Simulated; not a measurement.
Timings for C6H5FO2: HF and r²SCAN

C6H5FO2 (SMILES Cc1coc(F)cc1=O) has 14 atoms, and is taken here as neutral and with spin multiplicity 1. A run at the r²SCAN-D4/def2-SVP level (151 basis functions) needed 2.5 s, on 4 threads of an Arm Neoverse V1.

Neighbour distances: C–F 1.33 Å, C–O 1.21 to 1.36 Å, C–C 1.34 to 1.49 Å, C–H 1.08 to 1.09 Å. Single points, run with an electronic-structure code. Each one ran with 4 threads of an Arm Neoverse V1.

Method     Basis                     Energy (hartree)  Wall time  Notes
r²SCAN-D4  def2-SVP (151 functions)  −481.31041        2.5 s      no search from other starts
HF         STO-3G (50 functions)     −473.01570        0.24 s

No cost ratio is given, since the runs differ in settings.

The r²SCAN-D4/def2-SVP run was launched with:
    dft run input.yaml --threads 4 --pin off --max-ram 7830MiB --events-out events.jsonl --progress --plain --runs-dir runs

Times are wall-clock times, each measured once on a shared host, where other jobs can slow it. The program was a development build of December 2026, and later builds may differ in speed. Unless noted, its times include a search for a lower state from other starts. Results belong to these settings; their convergence is not shown here.
